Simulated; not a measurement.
# W23GaS48 at 3 levels of theory: results, times and hardware

The system is a supercell of composition W23GaS48 with a charge of +1 per cell. A run at the HSE06 level (72 atoms, 1×1×1 shifted k mesh) took 86 s, on one NVIDIA H100 GPU and 4 threads of an AMD EPYC 7R13 (Zen 3), building on an earlier run.

Cell: 72 atoms, edges of 10.833, 10.833 and 12.165 Å, angles of 90°, 90° and 120°, 17.17 Å³ per atom. Single points with forces, run with an electronic-structure code. Settings: spin-polarised; total moment held. Each run used one NVIDIA H100 GPU and 4 threads of an AMD EPYC 7R13 (Zen 3).
- PBE (plane waves to 420 eV with PAW (an earlier set); 2×2×2 shifted mesh; started from an earlier run; also populations, field gradients and analysis of states): 29 s; gap 0.07 eV, largest force 0.206 eV/Å, net moment 2.00 μB
- r²SCAN (plane waves to 500 eV with PAW (an earlier set); 2×2×2 shifted mesh): 27 s; gap 0.12 eV, largest force 0.371 eV/Å, net moment 2.00 μB
- HSE06 (plane waves to 420 eV with PAW (an earlier set); 1×1×1 shifted mesh; started from an earlier run; also populations, field gradients and analysis of states): 86 s; largest force 0.546 eV/Å

No ratio to PBE is drawn for r²SCAN or HSE06, since the runs differ in settings. At one k point in this cell, the results of HSE06 may be off.

Each time is the wall time of a single run on a host shared with other jobs, which makes it rough. Other jobs may have used the GPU too. The program was a development build of December 2026, and later builds may differ in speed. With spin, its times can include a search for a lower state. Gaps lie between the cell's highest filled and lowest empty level on the k mesh. The results hold for the settings shown, and need not be converged.
